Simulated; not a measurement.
# How long does PBE0 take for CH3Cl2FSn?

CH3Cl2FSn has 8 atoms, and is taken here as neutral and with spin multiplicity 1. A geometry optimisation at the PBE0-D4/def2-SVP level (105 basis functions) finished in 11 s, on 2 threads of an AMD EPYC 9B45 (Zen 5).

Neighbour distances at the start: Sn–Cl 2.33 Å, Sn–F 1.95 Å, Sn–C 2.12 Å, C–H 1.09 to 1.10 Å. Geometry optimisation, computed with an electronic-structure code. Settings: def2-SVP (105 functions); core potential. PBE0-D4 took 11 s on 2 threads of an AMD EPYC 9B45 (Zen 5). Result: energy −1273.74161 hartree, dipole 3.90 D.

Another geometry was used too. Neighbour distances: Sn–Cl 2.35 Å, Sn–F 1.94 Å, Sn–C 2.14 Å, C–H 1.10 Å. Single point with forces, computed with an electronic-structure code. Settings: def2-SVP (105 functions); core potential. B3LYP-D4 took 4.7 s on 1 thread of an Arm Neoverse V2. Result: energy −1274.26664 hartree, dipole 5.49 D.

The PBE0-D4 run was launched with `dft run input.yaml --threads 2 --pin off --max-ram 3072MiB --backend cpu --events-out ev --progress --plain --runs-dir out`.

Times are wall-clock times, each measured once on a shared host, where other jobs can slow it. The program was a development build of December 2026, and later builds may differ in speed. Unless noted, its times include a search for a lower state from other starts. Results belong to these settings; their convergence is not shown here.
